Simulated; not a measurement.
# The cost of calculations on InBSiH5O

InBSiH5O (SMILES [SiH3]O[BH2]->[In]) has 9 atoms, and is taken here as neutral and with spin multiplicity 2. A run at the CCSD(T)/def2-SVP level (97 basis functions) needed 17 s, on 2 threads of an Intel Xeon 6975P-C (Granite Rapids). Every run below took under a minute.

Neighbour distances include: In–B 2.56 Å, Si–O 1.68 Å, B–O 1.43 Å, Si–H 1.49 to 1.50 Å. Single points, run with an electronic-structure code. Settings: unrestricted; core potential. Each run used 2 threads of an Intel Xeon 6975P-C (Granite Rapids).

| Method | Basis | Energy (hartree) | Correlation energy (hartree) | Dipole (D) | Wall time | Notes |
| --- | --- | --- | --- | --- | --- | --- |
| PBE0 | def2-TZVPD (221 functions) | −582.56347 | – | 1.94 | 11 s | also forces |
| MP2 | def2-TZVPP (224 functions) | −581.45624 | −0.74088 | – | 13 s | 11 frozen orbitals |
| CCSD(T) | def2-SVP (97 functions) | −580.98839 | −0.50611 | – | 17 s | 11 frozen orbitals |

No ratio to PBE0/def2-TZVPD is drawn for MP2/def2-TZVPP or CCSD(T)/def2-SVP, since the runs differ in settings.

The CCSD(T)/def2-SVP run was launched with `dft run input.yaml --threads 2 --pin off --max-ram 4350MiB --events-out events.jsonl --progress --plain --runs-dir runs`.

Each time is the wall time of a single run on a shared host, where other jobs can slow it. The program was a development build of December 2026, and later builds may differ in speed. Unless noted, its times include a search for a lower state from other starts. Results belong to these settings; their convergence is not shown here.
